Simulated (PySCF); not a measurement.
BH2I (BH₂I).

Computed with PySCF, M06-2X/def2-TZVP, geometry: GFN2-xTB. Core potentials replace the inner electrons of I.

Coordinates in Å:

```
B1      -1.8156    0.0000    0.0000
H2      -2.3863   -1.0172    0.0000
H3      -2.3863    1.0171    0.0000
I4       0.2613    0.0000    0.0000
```

[The picture that belongs here is missing.]

Leading natural transition orbital pair of S₃ (TDA singlet states); the surfaces enclose about 78 % of each orbital's density.

**Characterise the state.**

5.93 eV (209 nm), f = 0.000 (dark); the leading pair carries 100 %; hole on I4 (56 %), B1 (28 %) and H2 and H3 (8 % each), electron on B1 (61 %), I4 (23 %) and H2 and H3 (8 % each); their centroids lie 0.8 Å apart. In canonical orbitals it is mainly HOMO−2 → LUMO (98 %). The HOMO–LUMO gap is 7.46 eV.

Timing: the PySCF run behind this (4 atoms in its input) needed 3.7 min of wall time on one thread of Arm Neoverse N1. The host was shared with other jobs.
